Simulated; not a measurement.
The cost of calculations on SiNH2Br

SiNH2Br has 5 atoms, and is taken here as neutral and with spin multiplicity 1. A run at the r²SCAN-D4/def2-SVP level (74 basis functions) finished in 1.3 s, on 2 threads of an Intel Xeon Platinum 8259CL (Cascade Lake).

Neighbour distances: Si–N 1.62 Å, Br–H 1.58 Å, N–H 1.01 Å. No bond of normal length joins HBr and SiNH, which come within 1.41 Å. Single points, run with an electronic-structure code. Each run used 2 threads of an Intel Xeon Platinum 8259CL (Cascade Lake).

Method     Basis                    Energy (hartree)  HOMO–LUMO gap (eV)  Wall time  Notes
r²SCAN-D4  def2-SVP (74 functions)  −2919.05892       2.08                1.3 s      no search from other starts
HF         STO-3G (34 functions)    −2885.08403       –                   0.20 s

No ratio is drawn from the two times, since the runs differ in settings.

The r²SCAN-D4/def2-SVP run was launched with:
    dft run input.yaml --threads 2 --pin off --max-ram 4350MiB --events-out events.jsonl --progress --plain --runs-dir runs

Each time is the wall time of a single run on a shared host, where other jobs can slow it. The times of the program are those of a development build of December 2026. Unless noted, its times include a search for a lower state from other starts. Results belong to these settings; their convergence is not shown here.
